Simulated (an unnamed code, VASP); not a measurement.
# How long does r²SCAN take for AlOI?

The system is a crystal of composition AlOI. A relaxation of cell and atoms at the r²SCAN+rVV10 level (12 atoms, 4×4×4 k mesh) finished in 2.8 min in the unnamed code, on 4 threads of an Arm Neoverse V1.

Starting cell: 12 atoms, space group Pca2_1, edges of 5.769, 9.313 and 5.048 Å, angles of 90°, 22.60 Å³ per atom. Relaxation of cell and atoms, run with the unnamed code. Settings: plane waves to 500 eV with PAW; a 4×4×4 k mesh; no spin polarisation. r²SCAN+rVV10 took 2.8 min on 4 threads of an Arm Neoverse V1. Result: relaxed volume 22.55 Å³/atom, gap 2.25 eV.

The cell is the same as at the start above. Single point with forces, stress and fields on a grid, computed with VASP 6.6.1. Settings: plane waves to 600 eV with PAW (Al, I, O); a 4×2×4 k mesh; no spin polarisation. PBEsol result: gap 1.66 eV, pressure 0.0 GPa, largest force 0.024 eV/Å.

The r²SCAN+rVV10 run was launched with `dft run input.yaml --threads 4 --pin off --max-ram 4608MiB --backend cpu --events-out ev --progress --plain --runs-dir out`.

Each time is the wall time of a single run on a shared host, where other jobs can slow it. The times of the unnamed code are those of a development build of December 2026. Gaps are read on the k mesh, which can miss the band edges. The results hold for the settings shown, and need not be converged.
